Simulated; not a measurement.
# The cost of calculations on LuGa3Sb4

The system is a crystal of composition LuGa3Sb4. A relaxation of cell and atoms at the r²SCAN+rVV10 level (8 atoms, 6×6×6 k mesh) finished in 3.7 min, on 4 threads of an AMD EPYC 7R43 (Zen 3).

Starting cell: 8 atoms, space group R-3m, edges of 14.340 Å, angles of 16°, 24.30 Å³ per atom. Relaxation of cell and atoms, computed with an electronic-structure code. Further output: fields on a grid. Settings: plane waves to 500 eV with PAW; a 6×6×6 k mesh; no spin polarisation. r²SCAN+rVV10 took 3.7 min on 4 threads of an AMD EPYC 7R43 (Zen 3). Result: relaxed volume 24.65 Å³/atom, no gap.

Starting cell: 8 atoms, space group R-3m, edges of 13.781 Å, angles of 17.4°, 25.43 Å³ per atom. Relaxation of cell and atoms, computed with an electronic-structure code. Settings: plane waves to 420 eV with PAW; a 6×6×6 k mesh; no spin polarisation. PBEsol took 66 s on 4 threads of an AMD EPYC 7R43 (Zen 3). Result: relaxed volume 24.30 Å³/atom, no gap.

The r²SCAN+rVV10 run was launched with `dft run input.yaml --threads 4 --pin off --max-ram 4608MiB --backend cpu --events-out ev --progress --plain --runs-dir out`.

Each time is the wall time of a single run on a shared host, where other jobs can slow it. The program was a development build of December 2026, and later builds may differ in speed. The results hold for the settings shown, and need not be converged.
